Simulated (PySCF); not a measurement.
# What BP86 and PBE0 cost for C6H9S

C6H9S (SMILES C=CCC1([S-])CC1) has 16 atoms, and is taken here with a charge of −1 and with spin multiplicity 1. A TDDFT calculation at the PBE0/def2-SVPD level (219 basis functions) took 36 s in PySCF, on 1 thread of an Arm Neoverse V2.

Neighbour distances: C–S 1.77 Å, C–C 1.32 to 1.53 Å, C–H 1.08 to 1.10 Å. TDDFT calculations with polarisability, run with PySCF 2.14.0 (with in-house routines). Settings: def2-SVPD (219 functions); density fitting. Each run used 1 thread of an Arm Neoverse V2.
- BP86 (1 singlet): 32 s; lowest singlet excitation 2.11 eV, HOMO–LUMO gap 2.11 eV
- PBE0 (6 singlets and 2 triplets; also fields on a grid): 36 s; lowest singlet excitation 3.17 eV, HOMO–LUMO gap 4.11 eV

No cost ratio is given, since the runs differ in settings.

Each time is the wall time of a single run on a shared host, where other jobs can slow it. Results belong to these settings; their convergence is not shown here.
